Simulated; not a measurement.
# The cost of calculations on C4H4Li

C4H4Li (SMILES [Li][C]1=C[CH]C1) has 9 atoms, and is taken here as neutral and with spin multiplicity 2. A run at the r²SCAN-D4/def2-SVP level (85 basis functions) finished in 3.3 s, on 2 threads of an Intel Xeon at 2.7 GHz. Every run below took under ten seconds.

Neighbour distances: C–C 1.37 to 1.55 Å, Li–C 1.88 Å, C–H 1.08 to 1.09 Å. Single points, run with an electronic-structure code. Settings: unrestricted. Each run used 2 threads of an Intel Xeon at 2.7 GHz.
- r²SCAN-D4 (def2-SVP, 85 functions; no search from other starts): 3.3 s; energy −161.99888 hartree
- HF (STO-3G, 29 functions): 0.49 s; energy −159.15340 hartree

No ratio is drawn from the two times, since the runs differ in settings. ⟨S²⟩ of the unrestricted determinant reaches 1.07, against 0.75 for a pure spin state.

The r²SCAN-D4/def2-SVP run was launched with `dft run input.yaml --threads 2 --pin off --max-ram 4350MiB --events-out events.jsonl --progress --plain --runs-dir runs`.

Each time is the wall time of a single run on a shared host, where other jobs can slow it. The program was a development build of December 2026, and later builds may differ in speed. Unless noted, its times include a search for a lower state from other starts. Results belong to these settings; their convergence is not shown here.
